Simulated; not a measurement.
# Timings for MgZnH2O: PBE, CCSD(T) and more

MgZnH2O has 5 atoms, and is taken here as neutral and with spin multiplicity 1. A run at the CCSD(T)/def2-TZVPP level (155 basis functions) finished in 17 s, on 2 threads of an Intel Xeon 6975P-C (Granite Rapids). Every run below took under a minute.

Neighbour distances: Mg–O 2.58 Å, O–H 0.96 Å. No bond of normal length joins MgH2O and Zn, which come within 3.47 Å. Single points, computed with an electronic-structure code. Settings: def2-TZVPP (155 functions). Hardware for each run: 2 threads of an Intel Xeon 6975P-C (Granite Rapids).

| Method | Energy (hartree) | Correlation energy (hartree) | HOMO–LUMO gap (eV) | Wall time | Notes |
| --- | --- | --- | --- | --- | --- |
| PBE-D4 | −2055.46840 | – | – | 1.2 s |  |
| r²SCAN-D4 | −2055.84091 | – | – | 2.0 s |  |
| B3LYP-D4 | −2056.02218 | – | – | 1.4 s |  |
| PBE0-D4 | −2055.49807 | – | 3.49 | 1.7 s |  |
| ωB97M-V | −2055.79608 | – | – | 4.1 s |  |
| CCSD(T) | −2054.41870 | −0.94943 | – | 17 s | 11 frozen orbitals |

On like hardware and at like settings, r²SCAN-D4 took about 1.7 times as long as PBE-D4, ωB97M-V about 3.4 times and CCSD(T) about 14 times.

The CCSD(T) run was launched with `dft run in.yaml --threads 2 --pin off --events-out ev --progress --plain --max-ram 4352MiB`.

Each time is the wall time of a single run on a host shared with other jobs, which makes it rough. The program was a development build of December 2026, and later builds may differ in speed. Unless noted, its times include a search for a lower state from other starts. Results belong to these settings; their convergence is not shown here.
